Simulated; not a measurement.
# Timings for GaSi2H3Cl: HF and r²SCAN

GaSi2H3Cl (SMILES [Cl][Ga].[SiH][SiH2]) has 7 atoms, and is taken here as neutral and with spin multiplicity 2. A run at the r²SCAN-D4/def2-SVP level (101 basis functions) needed 5.1 s, on 2 threads of an Intel Xeon Platinum 8259CL (Cascade Lake). Every run below took under a minute.

Neighbour distances: Ga–Cl 2.22 Å, Si–Si 2.25 Å, Si–H 1.48 to 1.51 Å. No bond of normal length joins GaCl and Si2H3, which come within 2.95 Å. Single points, computed with an electronic-structure code. Settings: unrestricted. Each run used 2 threads of an Intel Xeon Platinum 8259CL (Cascade Lake).

| Method | Basis | Energy (hartree) | Wall time | Notes |
| --- | --- | --- | --- | --- |
| r²SCAN-D4 | def2-SVP (101 functions) | −2965.14164 | 5.1 s | no search from other starts |
| HF | STO-3G (48 functions) | −2928.44412 | 17 s |  |

No ratio is drawn from the two times, since the runs differ in settings. ⟨S²⟩ of the unrestricted determinant reaches 1.81, against 0.75 for a pure spin state.

The r²SCAN-D4/def2-SVP run was launched with `dft run input.yaml --threads 2 --pin off --max-ram 4350MiB --events-out events.jsonl --progress --plain --runs-dir runs`.

Times are wall-clock times, each measured once on a shared host, where other jobs can slow it. The times of the program are those of a development build of December 2026. Unless noted, its times include a search for a lower state from other starts. The results hold for the settings shown, and need not be converged.
